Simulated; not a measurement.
# What PBE and CCSD(T) cost for Li3Cl2

Li3Cl2 has 5 atoms, and is taken here as neutral and with spin multiplicity 2. A run at the CCSD(T)/def2-TZVPP level (141 basis functions) took 31 s, on 4 threads of an Arm Neoverse V1, building on an earlier run. Every run below took under a minute.

Neighbour distances: Li–Cl 2.17 to 2.18 Å, Li–Li 3.05 to 3.19 Å. Single points, computed with an electronic-structure code. Settings: unrestricted; no search from other starts. Hardware for each run: 4 threads of an Arm Neoverse V1.

| Method | Basis | Energy (hartree) | Correlation energy (hartree) | Wall time | Notes |
| --- | --- | --- | --- | --- | --- |
| PBE-D4 | def2-TZVP (116 functions) | −942.75594 | – | 1.2 s | started from an earlier run |
| r²SCAN-D4 | def2-TZVP (116 functions) | −943.12928 | – | 3.2 s | started from an earlier run |
| HF | STO-3G (33 functions) | −931.46906 | – | 0.10 s |  |
| BHLYP-D4 | def2-TZVP (116 functions) | −943.21033 | – | 1.6 s | started from an earlier run |
| LC-ωPBE | def2-TZVP (116 functions) | −942.91372 | – | 1.6 s | started from an earlier run |
| ωB97X-V | def2-TZVP (116 functions) | −943.04996 | – | 4.3 s | started from an earlier run |
| MP2 | def2-TZVP (116 functions) | −942.10220 | −0.49109 | 0.65 s | 10 frozen orbitals; started from an earlier run |
| RPA@PBE | def2-TZVP (116 functions) | −942.44378 | −0.86072 | 1.9 s | 10 frozen orbitals; started from an earlier run |
| CCSD(T) | def2-TZVPP (141 functions) | −942.18041 | −0.56573 | 31 s | 10 frozen orbitals; started from an earlier run |

No ratio to PBE-D4/def2-TZVP is drawn for the higher levels, because of different settings or a start from an earlier run.

The CCSD(T)/def2-TZVPP run was launched with `dft run in.yaml --threads 4 --pin off --events-out ev --progress --plain --max-ram 3916MiB`.

Times are wall-clock times, each measured once on a shared host, where other jobs can slow it. The times of the program are those of a development build of December 2026. Results belong to these settings; their convergence is not shown here.
